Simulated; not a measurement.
What PBE and r²SCAN cost for EuGa2

The system is a periodic cell of composition EuGa2. A run at the r²SCAN level (24 atoms, 3×3×3 k mesh) finished in 2.3 min, on 8 threads of an Intel Xeon Platinum 8175M (Skylake). Every run below took under five minutes.

Cell: 24 atoms, space group P6/mmm, edges of 8.645, 8.645 and 8.877 Å, angles of 90°, 90° and 120°, 23.94 Å³ per atom. Single point with forces, stress and populations, run with an electronic-structure code. Settings: plane waves to 420 eV with PAW; a 3×3×3 k mesh; spin-polarised. PBE took 17 s on 8 threads of an Intel Xeon 6975P-C (Granite Rapids). Result: no gap, pressure −0.1 GPa, net moment 55.83 μB.

Another cell: 24 atoms, space group P6/mmm, edges of 8.526, 8.526 and 9.065 Å, angles of 90°, 90° and 120°, 23.78 Å³ per atom. Single point with forces, stress and populations, run with an electronic-structure code. Settings: plane waves to 500 eV with PAW; a 3×3×3 k mesh; spin-polarised. r²SCAN took 2.3 min on 8 threads of an Intel Xeon Platinum 8175M (Skylake). Result: no gap, pressure −0.1 GPa, net moment 55.79 μB.

The r²SCAN run was launched with:
    dft run input.yaml --threads 8 --pin off --max-ram 14336MiB --backend cpu --events-out ev --progress --plain --runs-dir out

Times are wall-clock times, each measured once on a host shared with other jobs, which makes it rough. The program was a development build of December 2026, and later builds may differ in speed. Some runs may not have reached the lowest state. The results hold for the settings shown, and need not be converged.
